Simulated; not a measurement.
# Timings for RbGaI4: PBEsol and r²SCAN

The system is a crystal of composition RbGaI4. A relaxation of cell and atoms at the r²SCAN+rVV10 level (6 atoms, 4×4×6 k mesh) needed 92 s, on 2 threads of an AMD EPYC 7R13 (Zen 3).

Starting cell: 6 atoms, space group Cmmm, edges of 7.793, 7.793 and 4.293 Å, angles of 90°, 90° and 91.4°, 43.44 Å³ per atom. Relaxation of cell and atoms, computed with an electronic-structure code. Settings: plane waves to 500 eV with PAW; a 4×4×6 k mesh; no spin polarisation. r²SCAN+rVV10 took 92 s on 2 threads of an AMD EPYC 7R13 (Zen 3). Result: relaxed volume 43.12 Å³/atom, gap 0.79 eV.

Starting cell: 12 atoms, space group P1, edges of 7.705, 7.886 and 8.705 Å, angles of 90.7°, 89.5° and 91.7°, 44.06 Å³ per atom. Relaxation of cell and atoms, run with an electronic-structure code. Further output: fields on a grid. Settings: plane waves to 420 eV with PAW; a 2×2×2 k mesh; no spin polarisation. PBEsol took 9.7 min on one NVIDIA H100 GPU and 2 threads of an AMD EPYC 7R13 (Zen 3). Result: relaxed volume 45.45 Å³/atom, gap 2.49 eV.

The r²SCAN+rVV10 run was launched with `dft run input.yaml --threads 2 --pin off --max-ram 20275MiB --backend cpu --events-out ev --progress --plain --runs-dir out`.

Times are wall-clock times, each measured once on a shared host, where other jobs can slow it. Other jobs may have used the GPU too. The program was a development build of December 2026, and later builds may differ in speed. Gaps are read on the k mesh, which can miss the band edges. The results hold for the settings shown, and need not be converged.
